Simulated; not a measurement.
# Ga2P2 at 9 levels of theory: results, times and hardware

Ga2P2 has 4 atoms, and is taken here as neutral and with spin multiplicity 1. A run at the CCSD(T)/def2-TZVPP level (180 basis functions) needed 28 s, on 4 threads of an Arm Neoverse V2, building on an earlier run.

Neighbour distances: Ga–P 2.55 Å, P–P 2.08 Å. Single points, computed with an electronic-structure code. Settings: no search from other starts. Hardware for each run: 4 threads of an Arm Neoverse V2.

| Method | Basis | Energy (hartree) | Correlation energy (hartree) | HOMO–LUMO gap (eV) | Wall time | Notes |
| --- | --- | --- | --- | --- | --- | --- |
| BLYP-D4 | def2-TZVP (170 functions) | −4532.65320 | – | 1.43 | 1.2 s | started from an earlier run |
| PBE-D4 | def2-TZVP (170 functions) | −4531.60509 | – | 1.44 | 1.1 s | started from an earlier run |
| r²SCAN-D4 | def2-TZVP (170 functions) | −4532.40249 | – | 1.63 | 3.0 s | started from an earlier run |
| HF | STO-3G (54 functions) | −4475.46828 | – | 9.63 | 0.45 s |  |
| HSE06-D4 | def2-TZVP (170 functions) | −4531.70781 | – | 2.25 | 2.2 s | started from an earlier run |
| PBE0-D4 | def2-TZVP (170 functions) | −4531.72146 | – | 3.00 | 3.5 s | started from an earlier run; also forces |
| MP2 | def2-TZVP (170 functions) | −4528.72065 | −0.70332 | – | 1.9 s | 28 frozen orbitals; started from an earlier run |
| RPA@PBE | def2-TZVP (170 functions) | −4529.03471 | −1.09342 | – | 2.5 s | 28 frozen orbitals; started from an earlier run |
| CCSD(T) | def2-TZVPP (180 functions) | −4528.77417 | −0.75678 | – | 28 s | 28 frozen orbitals; started from an earlier run |

No ratio to PBE-D4/def2-TZVP is drawn for the higher levels, because of different settings or a start from an earlier run.

The CCSD(T)/def2-TZVPP run was launched with `dft run in.yaml --threads 4 --pin off --events-out ev --progress --plain --max-ram 4787MiB`.

Times are wall-clock times, each measured once on a shared host, where other jobs can slow it. The times of the program are those of a development build of December 2026. Results belong to these settings; their convergence is not shown here.
